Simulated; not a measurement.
# Timings for C16H10: PBE and PBE0

C16H10 has 26 atoms, and is taken here with a charge of −1 and with spin multiplicity 2. A run at the PBE0-D4/def2-SVP level (274 basis functions) finished in 20 s, on 4 threads of an Arm Neoverse V1. Every run below took under a minute.

Neighbour distances: C–C 1.39 to 1.47 Å, C–H 1.10 Å. Single points, computed with an electronic-structure code. Settings: def2-SVP (274 functions); unrestricted; no search from other starts. Each run used 4 threads of an Arm Neoverse V1.
- PBE-D4 (started from an earlier run): 12 s; energy −614.59969 hartree
- PBE0-D4: 20 s; energy −614.65060 hartree

No ratio is drawn from the two times, since the runs differ in settings. The highest filled level lies above zero in at least one run, where the extra charge is then held only by the finite basis.

The PBE0-D4 run was launched with `dft run in.yaml --threads 4 --pin off --events-out ev --progress --plain --max-ram 6963MiB`.

Times are wall-clock times, each measured once on a shared host, where other jobs can slow it. The times of the program are those of a development build of December 2026. Results belong to these settings; their convergence is not shown here.
